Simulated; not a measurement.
# Timings for AlBNH5OCl2: r²SCAN and B3LYP

AlBNH5OCl2 has 11 atoms, and is taken here as neutral and with spin multiplicity 1. A geometry optimisation at the B3LYP-D4/def2-SVP level (121 basis functions) needed 24 s, on 4 threads of an Arm Neoverse V1. Every run below took under five minutes.

Neighbour distances at the start include: B–Cl 1.80 to 1.83 Å, Al–O 1.75 Å, B–N 1.39 Å, Al–H 1.58 to 1.60 Å. No bond of normal length joins BNH2Cl2 and AlH3O, which come within 2.57 Å. Geometry optimisation, run with an electronic-structure code. Settings: def2-SVP (121 functions). B3LYP-D4 took 24 s on 4 threads of an Arm Neoverse V1. Result: energy −1320.43210 hartree, dipole 3.33 D.

Neighbour distances at the start include: B–Cl 1.76 Å, Al–O 1.72 Å, B–N 1.48 Å, Al–H 1.59 to 1.60 Å. No bond of normal length joins BNH2Cl2 and AlH3O, which come within 2.26 Å. Geometry optimisation, computed with an electronic-structure code. Settings: 6-31G* (112 functions). r²SCAN-D4 took 88 s on 4 threads of an Arm Neoverse V2. Result: energy −1320.60740 hartree, dipole 4.49 D.

The B3LYP-D4/def2-SVP run was launched with `dft run input.yaml --threads 4 --pin off --max-ram 5120MiB --backend cpu --events-out ev --progress --plain --runs-dir out`.

Times are wall-clock times, each measured once on a shared host, where other jobs can slow it. The program was a development build of December 2026, and later builds may differ in speed. Unless noted, its times include a search for a lower state from other starts. The results hold for the settings shown, and need not be converged.
